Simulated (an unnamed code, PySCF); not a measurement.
# The cost of calculations on C5H4ClF3

C5H4ClF3 (SMILES C=CC(=CCl)C(F)(F)F) has 13 atoms, and is taken here as neutral and with spin multiplicity 1. A run at the CCSD(T)/def2-SVP level (150 basis functions) finished in 3.4 min in the unnamed code, on 2 threads of an Intel Xeon at 2.5 GHz (Skylake/Cascade Lake).

Neighbour distances: C–Cl 1.72 Å, C–F 1.34 to 1.35 Å, C–C 1.35 to 1.51 Å, C–H 1.09 Å. Single points, computed with the unnamed code. Each one ran with 2 threads of an Intel Xeon at 2.5 GHz (Skylake/Cascade Lake).

| Method | Basis | Energy (hartree) | Correlation energy (hartree) | Wall time | Notes |
| --- | --- | --- | --- | --- | --- |
| MP2 | def2-TZVPP (346 functions) | −951.39076 | −1.72359 | 79 s | 13 frozen orbitals |
| CCSD(T) | def2-SVP (150 functions) | −950.35357 | −1.43183 | 3.4 min | 13 frozen orbitals |

No cost ratio is given, since the runs differ in settings.

Another geometry was used too. Neighbour distances: C–Cl 1.70 Å, C–F 1.33 to 1.35 Å, C–C 1.33 to 1.51 Å, C–H 1.08 Å. TDDFT calculation with polarisability and fields on a grid, run with PySCF 2.14.0 (with in-house routines). Settings: def2-SVPD (228 functions); density fitting; PBE0 (6 singlets and 2 triplets). Result: lowest singlet excitation 5.39 eV, HOMO–LUMO gap 5.60 eV.

Neighbour distances: C–Cl 1.70 Å, C–F 1.33 to 1.35 Å, C–C 1.33 to 1.51 Å, C–H 1.08 Å. Single point, run with the unnamed code. Settings: def2-SVP (150 functions); no search from other starts. r²SCAN-D4 took 9.3 s on 2 threads of an Intel Xeon at 2.5 GHz (Skylake/Cascade Lake). Result: energy −951.85000 hartree, HOMO–LUMO gap 4.03 eV.

The CCSD(T)/def2-SVP run was launched with `dft run input.yaml --threads 2 --pin off --max-ram 5220MiB --events-out events.jsonl --progress --plain --runs-dir runs`.

Times are wall-clock times, each measured once on a host shared with other jobs, which makes it rough. The unnamed code was a development build of December 2026, and later builds may differ in speed. Unless noted, its times include a search for a lower state from other starts. Results belong to these settings; their convergence is not shown here.
